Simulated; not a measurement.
# Timings for C4H8BNSi: HF and r²SCAN

C4H8BNSi (SMILES NC1=CC=C([SiH3])B1) has 15 atoms, and is taken here as neutral and with spin multiplicity 1. A run at the r²SCAN-D4/def2-SVP level (142 basis functions) finished in 1.8 s, on 2 threads of an Intel Xeon 6975P-C (Granite Rapids).

Neighbour distances include: Si–C 1.86 Å, C–N 1.36 Å, C–C 1.35 to 1.45 Å, B–C 1.54 to 1.61 Å. Single points, computed with an electronic-structure code. Each run used 2 threads of an Intel Xeon 6975P-C (Granite Rapids).

| Method | Basis | Energy (hartree) | HOMO–LUMO gap (eV) | Wall time | Notes |
| --- | --- | --- | --- | --- | --- |
| r²SCAN-D4 | def2-SVP (142 functions) | −525.84314 | 1.23 | 1.8 s | no search from other starts |
| HF | STO-3G (47 functions) | −517.91866 | – | 0.22 s |  |

No cost ratio is given, since the runs differ in settings.

The r²SCAN-D4/def2-SVP run was launched with `dft run input.yaml --threads 2 --pin off --max-ram 5220MiB --events-out events.jsonl --progress --plain --runs-dir runs`.

Times are wall-clock times, each measured once on a shared host, where other jobs can slow it. The program was a development build of December 2026, and later builds may differ in speed. Unless noted, its times include a search for a lower state from other starts. The results hold for the settings shown, and need not be converged.
